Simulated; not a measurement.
How long does PBE0 take for GaBH2F2?

GaBH2F2 has 6 atoms, and is taken here as neutral and with spin multiplicity 3, which need not be its ground state. A run at the PBE0/def2-TZVPD level (189 basis functions) needed 11 s, on 1 thread of an Intel Xeon 6975P-C (Granite Rapids).

Neighbour distances: Ga–F 2.08 Å, B–F 1.50 Å, B–H 1.21 Å. Single point, computed with an electronic-structure code. Settings: def2-TZVPD (189 functions); unrestricted. PBE0 took 11 s on 1 thread of an Intel Xeon 6975P-C (Granite Rapids). Result: energy −2150.17432 hartree.

Another geometry was used too. Neighbour distances: Ga–F 2.17 Å, B–F 1.50 Å, B–H 1.18 Å. Single point, computed with an electronic-structure code. Settings: def2-SVP (84 functions); unrestricted; no search from other starts. r²SCAN-D4 took 2.2 s on 1 thread of an Intel Xeon 6975P-C (Granite Rapids). Result: energy −2150.02026 hartree.

The PBE0/def2-TZVPD run was launched with:
    dft run input.yaml --threads 1 --pin off --max-ram 2610MiB --events-out events.jsonl --progress --plain --runs-dir runs

Times are wall-clock times, each measured once on a host shared with other jobs, which makes it rough. The program was a development build of December 2026, and later builds may differ in speed. Unless noted, its times include a search for a lower state from other starts. Results belong to these settings; their convergence is not shown here.
